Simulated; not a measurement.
# MgBH2 at 10 levels of theory: results, times and hardware

MgBH2 has 4 atoms, and is taken here as neutral and with spin multiplicity 6, which need not be its ground state. A run at the CCSD(T)/def2-QZVPP level (180 basis functions) needed 73 s, on 4 threads of an Arm Neoverse V2.

Neighbour distances: Mg–B 2.23 Å, Mg–H 1.95 Å, B–H 1.18 to 1.23 Å. Single points, computed with an electronic-structure code. Settings: def2-QZVPP (180 functions); unrestricted.

| Method | Energy (hartree) | Correlation energy (hartree) | Wall time | Hardware | Notes |
| --- | --- | --- | --- | --- | --- |
| BLYP | −225.68114 | – | 13 s | 1 thread, Arm Neoverse V2 |  |
| PBE | −225.53396 | – | 12 s | 1 thread, Arm Neoverse V2 |  |
| B97M-V | −225.65642 | – | 52 s | 1 thread, Arm Neoverse V2 |  |
| r²SCAN | −225.66702 | – | 24 s | 1 thread, Arm Neoverse V2 |  |
| HF | −225.08142 | – | 12 s | 1 thread, Arm Neoverse V2 |  |
| B3LYP | −225.71736 | – | 14 s | 1 thread, Arm Neoverse V2 |  |
| PBE0 | −225.55755 | – | 13 s | 1 thread, Arm Neoverse V2 |  |
| ωB97M-V | −225.63984 | – | 44 s | 1 thread, Arm Neoverse V2 |  |
| B2PLYP | −225.54194 | – | 21 s | 1 thread, Arm Neoverse V2 | 6 frozen orbitals |
| CCSD(T) | −225.19702 | −0.11560 | 73 s | 4 threads, Arm Neoverse V2 | 6 frozen orbitals |

No ratio to PBE is drawn for the higher levels, because of different hardware or searches for a lower state. The T1 diagnostic reaches 0.078, so coupled cluster is less dependable here than usual.

The CCSD(T) run was launched with `dft run in.yaml --threads 4 --pin off --events-out ev --progress --plain --max-ram 9574MiB`.

Each time is the wall time of a single run on a host shared with other jobs, which makes it rough. The program was a development build of December 2026, and later builds may differ in speed. Unless noted, its times include a search for a lower state from other starts. The results hold for the settings shown, and need not be converged.
